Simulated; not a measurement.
# What PBE and CCSDT(Q) cost for GaAlHO

GaAlHO has 4 atoms, and is taken here as neutral and with spin multiplicity 6, which need not be its ground state. A run at the CCSDT(Q)/cc-pVDZ level (64 basis functions) needed 86 s, on 1 thread of an Arm Neoverse V2. Every run below took under five minutes.

Neighbour distances: Ga–Al 2.31 Å, Al–O 1.65 Å, O–H 0.95 Å. Single points, run with an electronic-structure code. Each run used 1 thread of an Arm Neoverse V2.

| Method | Basis | Energy (hartree) | Correlation energy (hartree) | Wall time | Notes |
| --- | --- | --- | --- | --- | --- |
| PBE | cc-pVDZ (64 functions) | −2242.27704 | – | 21 s | unrestricted |
| r²SCAN | cc-pVDZ (64 functions) | −2242.71241 | – | 51 s | unrestricted |
| HF | cc-pVDZ (64 functions) | −2240.35221 | – | 5.5 s | unrestricted |
| B3LYP | cc-pVDZ (64 functions) | −2242.83074 | – | 25 s | unrestricted |
| PBE0 | cc-pVDZ (64 functions) | −2242.32885 | – | 16 s | unrestricted |
| ωB97M-V | cc-pVDZ (64 functions) | −2242.60748 | – | 19 s | unrestricted |
| B2PLYP | cc-pVDZ (64 functions) | −2242.15744 | – | 4.4 s | 20 frozen orbitals; unrestricted |
| MP2 | 6-31G (53 functions) | −2240.34257 | −0.35158 | 8.5 s | no frozen orbitals; restricted open-shell |
| RPA@PBE | cc-pVDZ (64 functions) | −2240.75431 | −0.49491 | 23 s | 20 frozen orbitals; unrestricted |
| MRCISD+Q(13,11) | cc-pVDZ (64 functions) | −2240.60815 | – | 62 s | frozen core; restricted open-shell |
| CCSD(T) | cc-pVDZ (64 functions) | −2240.61116 | −0.25895 | 31 s | 20 frozen orbitals; unrestricted |
| CCSDT(Q) | cc-pVDZ (64 functions) | −2240.61272 | −0.26050 | 86 s | 20 frozen orbitals; unrestricted |

No ratio to PBE/cc-pVDZ is drawn for the higher levels, because of different settings or searches for a lower state. CCSDT(Q)/cc-pVDZ lies 1.56 millihartree below CCSD(T)/cc-pVDZ.

The CCSDT(Q)/cc-pVDZ run was launched with `dft run in.yaml --threads 1 --pin off --events-out ev --progress --plain --max-ram 2393MiB`.

Each time is the wall time of a single run on a shared host, where other jobs can slow it. The program was a development build of December 2026, and later builds may differ in speed. Unless noted, its times include a search for a lower state from other starts. The results hold for the settings shown, and need not be converged.
